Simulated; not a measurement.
# How long does HSE06 take for Th2CuSi3?

The system is a crystal of composition Th2CuSi3. A run at the HSE06-D3(BJ) level (6 atoms, 6×6×2 k mesh) took 23 s, on 8 threads of an Arm Neoverse V2.

Starting cell: 6 atoms, space group P-6m2, edges of 4.153, 4.153 and 8.138 Å, angles of 90°, 90° and 120°, 20.26 Å³ per atom. Relaxations at fixed volume, run with an electronic-structure code. Settings: a 6×6×4 k mesh; no spin polarisation. Each run used 8 threads of an Arm Neoverse V1.

| Method | Basis | Gap (eV) | Wall time |
| --- | --- | --- | --- |
| revPBE-D4 | PAW, 420 eV | none | 7.8 s |
| r²SCAN-D4 | PAW, 500 eV | none | 22 s |

No cost ratio is given, since the runs differ in settings.

The cell is the same as at the start above. Single points with forces, stress and populations, computed with an electronic-structure code. Settings: plane waves to 420 eV with PAW; a 6×6×2 k mesh; no spin polarisation. Each run used 8 threads of an Arm Neoverse V2.

| Method | Gap (eV) | Pressure (GPa) | Largest force (eV/Å) | Wall time | Notes |
| --- | --- | --- | --- | --- | --- |
| PBE | none | 0.1 | 0.013 | 1.3 s | also fields on a grid |
| HSE06-D3(BJ) | none | −6.1 | 0.199 | 23 s | also DOS |

No ratio is drawn from the two times, since the runs differ in settings.

The HSE06-D3(BJ) run was launched with `dft run input.yaml --threads 8 --pin off --max-ram 12288MiB --backend cpu --events-out ev --progress --plain --runs-dir out`.

Each time is the wall time of a single run on a shared host, where other jobs can slow it. The program was a development build of December 2026, and later builds may differ in speed. Results belong to these settings; their convergence is not shown here.
